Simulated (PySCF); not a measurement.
# What revPBE and PBE0 cost for C2H5O2S

C2H5O2S (SMILES CCS(=O)[O-]) has 10 atoms, and is taken here with a charge of −1 and with spin multiplicity 1. A TDDFT calculation at the PBE0/def2-SVPD level (153 basis functions) needed 14 s in PySCF, on 1 thread of an Arm Neoverse V1. Every run below took under a minute.

Neighbour distances: S–O 1.49 Å, C–S 1.94 Å, C–C 1.51 Å, C–H 1.09 to 1.10 Å. TDDFT calculations with polarisability, computed with PySCF 2.14.0 (with in-house routines). Settings: density fitting. Hardware for each run: 1 thread of an Arm Neoverse V1.

| Method | Basis | Lowest singlet excitation (eV) | HOMO–LUMO gap (eV) | Wall time | Notes |
| --- | --- | --- | --- | --- | --- |
| revPBE | 3-21G (59 functions) | 4.94 | 4.59 | 6.8 s | 6 singlets |
| PBE0 | def2-SVPD (153 functions) | 4.08 | 5.03 | 14 s | 6 singlets and 2 triplets; also fields on a grid |

No cost ratio is given, since the runs differ in settings.

Times are wall-clock times, each measured once on a shared host, where other jobs can slow it. Results belong to these settings; their convergence is not shown here.
